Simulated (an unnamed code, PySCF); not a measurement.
# Timings for C5H11BN2: PBE, CCSD(T) and more

C5H11BN2 has 19 atoms, and is taken here as neutral and with spin multiplicity 1. A run at the CCSD(T)/def2-SVP level (167 basis functions) needed 86 s in the unnamed code, on 4 threads of an Intel Xeon at 2.5 GHz, building on an earlier run.

Neighbour distances include: C–N 1.32 Å, B–N 1.59 Å, C–C 1.41 Å, B–C 1.63 Å. Single points, computed with the unnamed code. Settings: no search from other starts. Each one ran with 4 threads of an Intel Xeon at 2.5 GHz.

| Method | Basis | Energy (hartree) | Correlation energy (hartree) | HOMO–LUMO gap (eV) | Wall time | Notes |
| --- | --- | --- | --- | --- | --- | --- |
| PBE-D4 | def2-TZVP (314 functions) | −331.26547 | – | 2.44 | 6.0 s | started from an earlier run |
| r²SCAN-D4 | def2-TZVP (314 functions) | −331.49520 | – | 2.73 | 10 s | started from an earlier run |
| HF | 6-31G (94 functions) | −329.24038 | – | 10.45 | 1.9 s |  |
| B3LYP-D4 | def2-TZVP (314 functions) | −331.72750 | – | 3.98 | 11 s | started from an earlier run |
| CAM-B3LYP-D4 | def2-TZVP (314 functions) | −331.51882 | – | 6.69 | 13 s | started from an earlier run |
| PBE0-D4 | def2-TZVP (314 functions) | −331.29790 | – | 4.35 | 9.5 s | started from an earlier run |
| PBE-QIDH | def2-TZVP (314 functions) | −331.22045 | – | – | 60 s | 8 frozen orbitals; started from an earlier run; also forces |
| MP2 | def2-TZVP (314 functions) | −330.82017 | −1.33077 | – | 16 s | 8 frozen orbitals; started from an earlier run |
| RPA@PBE | def2-TZVP (314 functions) | −331.56966 | −2.16090 | – | 20 s | 8 frozen orbitals; started from an earlier run |
| CCSD(T) | def2-SVP (167 functions) | −330.36333 | −1.22906 | – | 86 s | 8 frozen orbitals; started from an earlier run |

No ratio to PBE-D4/def2-TZVP is drawn for the higher levels, because of different settings or a start from an earlier run.

Another geometry was used too. Neighbour distances include: C–N 1.31 Å, B–N 1.58 Å, C–C 1.40 Å, B–C 1.62 Å. NMR calculations, run with PySCF 2.14.0 (with in-house routines). Settings: pcSseg-1 (191 functions); density fitting. Hardware for each run: 1 thread of an Arm Neoverse V2.

| Method | Mean C shielding (ppm) | Mean H shielding (ppm) | HOMO–LUMO gap (eV) | Notes |
| --- | --- | --- | --- | --- |
| KT2 | 102.3 | 28.93 | 2.58 |  |
| PBE0 | 97.2 | 28.91 | 4.44 | also field gradients, a triplet excitation and fields on a grid |

The CCSD(T)/def2-SVP run was launched with `dft run in.yaml --threads 4 --pin off --events-out ev --progress --plain --max-ram 4787MiB`.

Each time is the wall time of a single run on a host shared with other jobs, which makes it rough. The unnamed code was a development build of December 2026, and later builds may differ in speed. Results belong to these settings; their convergence is not shown here.
